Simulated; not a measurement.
# Timings for AlBr6: PBE, RPA@PBE and more

AlBr6 has 7 atoms, and is taken here with a charge of −3 and with spin multiplicity 1. A run at the RPA@PBE/def2-SVPD level (270 basis functions) took 34 s, on 4 threads of an Intel Xeon at 2.5 GHz, building on an earlier run. Every run below took under a minute.

Neighbour distances: Al–Br 2.60 to 2.61 Å. Single points, computed with an electronic-structure code. Each one ran with 4 threads of an Intel Xeon at 2.5 GHz.
- PBE-D4 (def2-SVPD, 270 functions; no search from other starts; started from an earlier run): 11 s; energy −15683.25437 hartree, HOMO–LUMO gap 2.63 eV
- r²SCAN-D4 (def2-SVP, 210 functions; no search from other starts; started from an earlier run): 12 s; energy −15685.56064 hartree, HOMO–LUMO gap 4.60 eV
- HF (def2-mTZVP, 238 functions; also forces): 23 s; energy −15676.59081 hartree
- PBE0-D4 (def2-SVPD, 270 functions; no search from other starts; started from an earlier run): 26 s; energy −15683.81494 hartree, HOMO–LUMO gap 4.23 eV
- MP2 (def2-SVPD, 270 functions; 59 frozen orbitals; no search from other starts; started from an earlier run): 35 s; energy −15676.22446 hartree, correlation energy −1.54940 hartree
- RPA@PBE (def2-SVPD, 270 functions; 59 frozen orbitals; no search from other starts; started from an earlier run): 34 s; energy −15676.78412 hartree, correlation energy −2.19168 hartree

No ratio to PBE-D4/def2-SVPD is drawn for the higher levels, because of different settings or a start from an earlier run. The highest filled level lies above zero in at least one run, where the extra charge is then held only by the finite basis.

The RPA@PBE/def2-SVPD run was launched with `dft run in.yaml --threads 4 --pin off --events-out ev --progress --plain --max-ram 4787MiB`.

Each time is the wall time of a single run on a host shared with other jobs, which makes it rough. The times of the program are those of a development build of December 2026. Unless noted, its times include a search for a lower state from other starts. Results belong to these settings; their convergence is not shown here.
